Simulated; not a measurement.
# How long does CCSD(T) take for Pt3Al?

Pt3Al has 4 atoms, and is taken here as neutral and with spin multiplicity 2. A run at the CCSD(T)/def2-SVP level (114 basis functions) took 3.5 min, on 4 threads of an Arm Neoverse V2, building on an earlier run. Every run below took under five minutes.

Neighbour distances: Pt–Pt 2.53 Å, Pt–Al 2.32 to 2.69 Å. Single points, computed with an electronic-structure code. Settings: unrestricted; no search from other starts; core potential; started from an earlier run. Each run used 4 threads of an Arm Neoverse V2.

| Method | Basis | Energy (hartree) | Correlation energy (hartree) | Dipole (D) | Wall time | Notes |
| --- | --- | --- | --- | --- | --- | --- |
| PBE-D4 | def2-TZVP (157 functions) | −600.57918 | – | 1.14 | 8.0 s | also forces |
| r²SCAN-D4 | def2-TZVP (157 functions) | −600.68770 | – | – | 18 s |  |
| HSE06-D4 | def2-TZVP (157 functions) | −600.40050 | – | – | 19 s |  |
| PBE0-D4 | def2-TZVP (157 functions) | −600.40568 | – | – | 20 s |  |
| ωB97M-V | def2-TZVP (157 functions) | −600.22375 | – | – | 1.7 min |  |
| B2PLYP | def2-TZVP (157 functions) | −599.86435 | – | – | 17 s | 5 frozen orbitals |
| MP2 | def2-TZVP (157 functions) | −598.61580 | −1.41368 | – | 7.0 s | 5 frozen orbitals |
| RPA@PBE | def2-TZVP (157 functions) | −598.96196 | −1.87483 | – | 10 s | 5 frozen orbitals |
| CCSD(T) | def2-SVP (114 functions) | −598.22499 | −1.13707 | – | 3.5 min | 5 frozen orbitals |

No ratio to PBE-D4/def2-TZVP is drawn for the higher levels, since the runs differ in settings. ⟨S²⟩ of the unrestricted determinant reaches 1.82, against 0.75 for a pure spin state. The T1 diagnostic reaches 0.056, so coupled cluster is less dependable here than usual.

The CCSD(T)/def2-SVP run was launched with `dft run in.yaml --threads 4 --pin off --events-out ev --progress --plain --max-ram 3916MiB`.

Times are wall-clock times, each measured once on a host shared with other jobs, which makes it rough. The times of the program are those of a development build of December 2026. Results belong to these settings; their convergence is not shown here.
